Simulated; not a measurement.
# C4H6BNS: results and run times by method

C4H6BNS (SMILES Bc1[nH]ccc1S) has 13 atoms, and is taken here as neutral and with spin multiplicity 1. A run at the CCSD(T)/def2-SVP level (132 basis functions) took 9.6 s, on 2 threads of an Intel Xeon 6975P-C (Granite Rapids). Every run below took under a minute.

Neighbour distances include: C–S 1.76 Å, C–N 1.35 to 1.40 Å, C–C 1.39 to 1.42 Å, B–C 1.50 Å. Single points, run with an electronic-structure code. Each run used 2 threads of an Intel Xeon 6975P-C (Granite Rapids).

| Method | Basis | Energy (hartree) | Correlation energy (hartree) | Wall time | Notes |
| --- | --- | --- | --- | --- | --- |
| MP2 | def2-TZVPP (312 functions) | −632.82171 | −1.11821 | 11 s | 11 frozen orbitals |
| CCSD(T) | def2-SVP (132 functions) | −632.30417 | −0.99572 | 9.6 s | 11 frozen orbitals |

No cost ratio is given, since the runs differ in settings.

Another geometry was used too. Neighbour distances include: C–S 1.75 Å, C–N 1.34 to 1.38 Å, C–C 1.38 to 1.41 Å, B–C 1.51 Å. Single point, computed with an electronic-structure code. Settings: def2-SVP (132 functions); no search from other starts. r²SCAN-D4 took 1.3 s on 2 threads of an Intel Xeon 6975P-C (Granite Rapids). Result: energy −633.35404 hartree, HOMO–LUMO gap 3.09 eV.

The CCSD(T)/def2-SVP run was launched with `dft run input.yaml --threads 2 --pin off --max-ram 5220MiB --events-out events.jsonl --progress --plain --runs-dir runs`.

Each time is the wall time of a single run on a shared host, where other jobs can slow it. The program was a development build of December 2026, and later builds may differ in speed. Unless noted, its times include a search for a lower state from other starts. Results belong to these settings; their convergence is not shown here.
